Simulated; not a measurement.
# How long does HSE06 take for Na2CdO2?

The system is a periodic cell of composition Na2CdO2. A run at the HSE06 level (5 atoms, 6×6×4 k mesh) took 8.7 min, on 1 thread of an Intel Xeon 6975P-C (Granite Rapids). Every run below took under ten minutes.

Cell: 5 atoms, space group P-1, edges of 3.486, 3.865 and 6.269 Å, angles of 77.9°, 83.2° and 72.2°, 15.70 Å³ per atom. Single points, computed with an electronic-structure code. Settings: plane waves to 420 eV with PAW; no spin polarisation. Hardware for each run: 1 thread of an Intel Xeon 6975P-C (Granite Rapids).

| Method | k mesh | Gap (eV) | Pressure (GPa) | Largest force (eV/Å) | Wall time | Notes |
| --- | --- | --- | --- | --- | --- | --- |
| PBE | 8×8×6 | 1.36 | – | – | 8.2 s | started from an earlier run; also analysis of states |
| HSE06 | 6×6×4 | 2.64 | −2.4 | 0.304 | 8.7 min | also forces, stress, bands on a path, DOS, populations and fields on a grid |

No cost ratio is given, since the runs differ in settings.

The HSE06 run was launched with `dft run input.yaml --threads 1 --pin off --max-ram 3072MiB --backend cpu --events-out ev --progress --plain --runs-dir out`.

Times are wall-clock times, each measured once on a shared host, where other jobs can slow it. The program was a development build of December 2026, and later builds may differ in speed. Gaps are read on the k mesh, which can miss the band edges. Results belong to these settings; their convergence is not shown here.
